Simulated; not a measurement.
InSi2HCl2 at 2 levels of theory: results, times and hardware

InSi2HCl2 has 6 atoms, and is taken here as neutral and with spin multiplicity 1. A run at the r²SCAN-D4/def2-SVP level (103 basis functions) needed 8.1 s, on 1 thread of an AMD EPYC (Zen 3). Every run below took under ten seconds.

Neighbour distances: In–Cl 2.74 Å, In–Si 3.12 Å, Si–Cl 2.07 to 2.20 Å, Si–Si 2.31 Å. No bond of normal length joins InSi2Cl2 and H, which come within 2.38 Å. Single points, computed with an electronic-structure code. Each run used 1 thread of an AMD EPYC (Zen 3).

Method     Basis                     Energy (hartree)  HOMO–LUMO gap (eV)  Wall time  Notes
r²SCAN-D4  def2-SVP (103 functions)  −1689.62681       1.15                8.1 s      no search from other starts; core potential
HF         STO-3G (64 functions)     −7163.76030       –                   2.9 s

No ratio is drawn from the two times, since the runs differ in settings.

The r²SCAN-D4/def2-SVP run was launched with:
    dft run input.yaml --threads 1 --pin off --max-ram 2610MiB --events-out events.jsonl --progress --plain --runs-dir runs

Times are wall-clock times, each measured once on a host shared with other jobs, which makes it rough. The program was a development build of December 2026, and later builds may differ in speed. Unless noted, its times include a search for a lower state from other starts. The results hold for the settings shown, and need not be converged.
